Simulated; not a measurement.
# What r²SCAN and CCSD(T) cost for CH6AlGaSi

CH6AlGaSi has 10 atoms, and is taken here as neutral and with spin multiplicity 1. A run at the CCSD(T)/def2-SVP level (112 basis functions) took 11 s, on 2 threads of an Arm Neoverse V1. Every run below took under a minute.

Neighbour distances include: Ga–C 2.04 Å, Al–Si 2.46 Å, Al–C 1.93 Å, Si–H 1.50 Å. Single points, computed with an electronic-structure code. Hardware for each run: 2 threads of an Arm Neoverse V1.
- PBE0 (def2-TZVPD, 231 functions; also forces): 12 s; energy −2497.95329 hartree, HOMO–LUMO gap 4.13 eV, dipole 1.69 D
- MP2 (def2-TZVPP, 247 functions; 20 frozen orbitals): 9.0 s; energy −2496.05551 hartree, correlation energy −0.58398 hartree
- CCSD(T) (def2-SVP, 112 functions; 20 frozen orbitals): 11 s; energy −2495.55927 hartree, correlation energy −0.56655 hartree

No ratio to PBE0/def2-TZVPD is drawn for MP2/def2-TZVPP or CCSD(T)/def2-SVP, since the runs differ in settings.

Another geometry was used too. Neighbour distances include: Ga–C 2.19 Å, Al–Si 2.43 Å, Al–C 1.96 Å, Si–H 1.48 to 1.51 Å. Single point, run with an electronic-structure code. Settings: def2-SVP (112 functions); no search from other starts. r²SCAN-D4 took 2.5 s on 2 threads of an Arm Neoverse V1. Result: energy −2497.91499 hartree.

The CCSD(T)/def2-SVP run was launched with `dft run input.yaml --threads 2 --pin off --max-ram 4350MiB --events-out events.jsonl --progress --plain --runs-dir runs`.

Each time is the wall time of a single run on a host shared with other jobs, which makes it rough. The program was a development build of December 2026, and later builds may differ in speed. Unless noted, its times include a search for a lower state from other starts. Results belong to these settings; their convergence is not shown here.
